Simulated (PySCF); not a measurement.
What B97-2 and PBE0 cost for C3H8AsB

C3H8AsB (SMILES CC#C[BH2-][AsH3+]) has 13 atoms, and is taken here as neutral and with spin multiplicity 1. An NMR calculation at the PBE0/pcSseg-1 level (149 basis functions) finished in 16 s in PySCF, on 1 thread of an Arm Neoverse V2. Every run below took under a minute.

Neighbour distances include: B–As 2.09 Å, C–C 1.22 to 1.45 Å, B–C 1.55 Å, As–H 1.51 Å. NMR calculations, run with PySCF 2.14.0 (with in-house routines). Settings: density fitting. Each run used 1 thread of an Arm Neoverse V2.

Method  Basis                     Mean C shielding (ppm)  Mean H shielding (ppm)  HOMO–LUMO gap (eV)  Wall time  Notes
B97-2   pcSseg-2 (319 functions)  116.9                   28.53                   6.15                54 s
PBE0    pcSseg-1 (149 functions)  118.1                   28.44                   6.59                16 s       also field gradients

No ratio is drawn from the two times, since the runs differ in settings.

Each time is the wall time of a single run on a shared host, where other jobs can slow it. Results belong to these settings; their convergence is not shown here.
